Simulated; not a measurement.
# SrP at 3 levels of theory: results, times and hardware

The system is a crystal of composition SrP. A run at the PBE0 level (12 atoms, 6×6×2 k mesh) finished in 4.1 min, on 4 threads of an Intel Xeon Platinum 8488C (Sapphire Rapids).

Starting cell: 12 atoms, space group P-62m, edges of 8.040, 8.040 and 6.031 Å, angles of 90°, 90° and 120°, 28.14 Å³ per atom. Relaxations of cell and atoms, run with an electronic-structure code. Settings: no spin polarisation.

| Method | Basis | k mesh | Relaxed volume (Å³/atom) | Gap (eV) | Wall time | Hardware |
| --- | --- | --- | --- | --- | --- | --- |
| PBE | PAW, 420 eV | 3×3×4 | 28.59 | 0.45 | 79 s | 1 thread, Intel Xeon Platinum 8488C (Sapphire Rapids) |
| r²SCAN | PAW (an earlier set), 500 eV | 6×6×4 | 28.50 | 0.75 | 1.7 min | 4 threads, Intel Xeon Platinum 8488C (Sapphire Rapids) |

No ratio is drawn from the two times, since the runs differ in hardware and settings.

Another cell: 12 atoms, space group P-62m, edges of 8.074, 8.074 and 6.057 Å, angles of 90°, 90° and 120°, 28.50 Å³ per atom. Single point with forces, stress, DOS, Bader charges, populations and fields on a grid, computed with an electronic-structure code. Settings: plane waves to 420 eV with PAW (an earlier set); a 6×6×2 k mesh; no spin polarisation. PBE0 took 4.1 min on 4 threads of an Intel Xeon Platinum 8488C (Sapphire Rapids). Result: gap 1.84 eV, pressure −0.3 GPa, largest force 0.249 eV/Å.

The PBE0 run was launched with `dft run input.yaml --threads 4 --pin off --max-ram 10240MiB --backend cpu --events-out ev --progress --plain --runs-dir out`.

Times are wall-clock times, each measured once on a shared host, where other jobs can slow it. The times of the program are those of a development build of December 2026. Gaps are read on the k mesh, which can miss the band edges. Results belong to these settings; their convergence is not shown here.
